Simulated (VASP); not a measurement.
# What PBE and r²SCAN cost for Ti12B24O

The system is a supercell of composition Ti12B24O. A run at the r²SCAN level (37 atoms, 3×2×2 k mesh) took 3.9 min in VASP, on one NVIDIA H100 GPU and 1 MPI rank on an AMD EPYC 7R13 (Zen 3).

Cell: 37 atoms, edges of 6.064, 9.095 and 6.448 Å, angles of 90°, 90° and 120°, 8.32 Å³ per atom. Single points with forces and stress, computed with VASP 6.6.1. Settings: a 3×2×2 k mesh; no spin polarisation.

| Method | Basis | Gap (eV) | Pressure (GPa) | Largest force (eV/Å) | Wall time | Hardware |
| --- | --- | --- | --- | --- | --- | --- |
| LDA | PAW (B, O, Ti_sv), 520 eV | none | −2.6 | 0.165 | 15 min | 1 MPI rank, Intel Xeon |
| PBE | PAW (B, O, Ti_sv), 520 eV | none | 9.2 | 0.119 | 11 min | 1 MPI rank, Intel Xeon |
| r²SCAN | PAW (B, O, Ti_sv), 580 eV | none | 8.5 | 0.097 | 3.9 min | 1 × NVIDIA H100 + 1 MPI rank, AMD EPYC 7R13 (Zen 3) |

No ratio to PBE is drawn for r²SCAN, since the runs differ in hardware and settings. The time of r²SCAN includes a first step with PBE, which took 78 s. A busy host probably lengthened the run of r²SCAN.

Each step of the r²SCAN run was launched with `mpirun -np 1 vasp_std > vasp.out`.

Each time is the wall time of a single run on a host shared with other jobs, which makes it rough. Other jobs may have used the GPU too. The 3×2×2 mesh is coarse, and a denser one would cost more. Results belong to these settings; their convergence is not shown here.
